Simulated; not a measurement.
Timings for InSi11HO24: PBE, HSE06 and more

The system is a supercell of composition InSi11HO24. A run at the HSE06 level (37 atoms, 1×1×1 shifted k mesh) needed 8.1 s, on 8 threads of an AMD EPYC 9R45 (Zen 5), building on an earlier run.

Cell: 37 atoms, edges of 7.454, 7.454 and 10.042 Å, angles of 70.3°, 70.3° and 71.4°, 13.00 Å³ per atom. Single points with forces, computed with an electronic-structure code. Settings: a 1×1×1 shifted k mesh; no spin polarisation. Each one ran with 8 threads of an AMD EPYC 9R45 (Zen 5).

Method  Basis                         Gap (eV)  Largest force (eV/Å)  Wall time  Notes
PBE     PAW (an earlier set), 550 eV  4.64      0.026                 1.4 s
r²SCAN  PAW (an earlier set), 500 eV  5.22      0.414                 2.0 s
HSE06   PAW (an earlier set), 420 eV  6.49      0.584                 8.1 s      started from an earlier run; also populations and analysis of states

No ratio to PBE is drawn for r²SCAN or HSE06, since the runs differ in settings.

The HSE06 run was launched with:
    dft run input.yaml --threads 8 --pin off --max-ram 18841MiB --backend cpu --events-out ev --progress --plain --runs-dir out

Times are wall-clock times, each measured once on a shared host, where other jobs can slow it. The program was a development build of December 2026, and later builds may differ in speed. Gaps lie between the cell's highest filled and lowest empty level on the k mesh. The 1×1×1 mesh is coarse, and a denser one would cost more. Results belong to these settings; their convergence is not shown here.
